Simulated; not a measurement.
# The cost of calculations on InSi16N24

The system is a supercell of composition InSi16N24 with a charge of −5 per cell. A run at the HSE06 level (41 atoms, 1×1×1 shifted k mesh) took 7.1 s, on one NVIDIA H100 GPU and 4 threads of an AMD EPYC 7R13 (Zen 3). Every run below took under ten seconds.

Cell: 41 atoms, edges of 7.664, 7.664 and 8.779 Å, angles of 90°, 90° and 120°, 10.89 Å³ per atom. Single points with forces, run with an electronic-structure code. Settings: no spin polarisation. Each run used one NVIDIA H100 GPU and 4 threads of an AMD EPYC 7R13 (Zen 3).

| Method | Basis | k mesh | Gap (eV) | Largest force (eV/Å) | Wall time |
| --- | --- | --- | --- | --- | --- |
| PBE | PAW, 420 eV | 2×2×2 shifted | 3.74 | 0.166 | 1.4 s |
| r²SCAN | PAW, 500 eV | 1×1×1 shifted | 4.44 | 0.408 | 1.6 s |
| HSE06 | PAW, 420 eV | 1×1×1 shifted | 5.36 | 0.464 | 7.1 s |

No ratio to PBE is drawn for r²SCAN or HSE06, since the runs differ in settings.

Times are wall-clock times, each measured once on a shared host, where other jobs can slow it. Other jobs may have used the GPU too. The times of the program are those of a development build of December 2026. Gaps lie between the cell's highest filled and lowest empty level on the k mesh. The 1×1×1 mesh is coarse, and a denser one would cost more. Results belong to these settings; their convergence is not shown here.
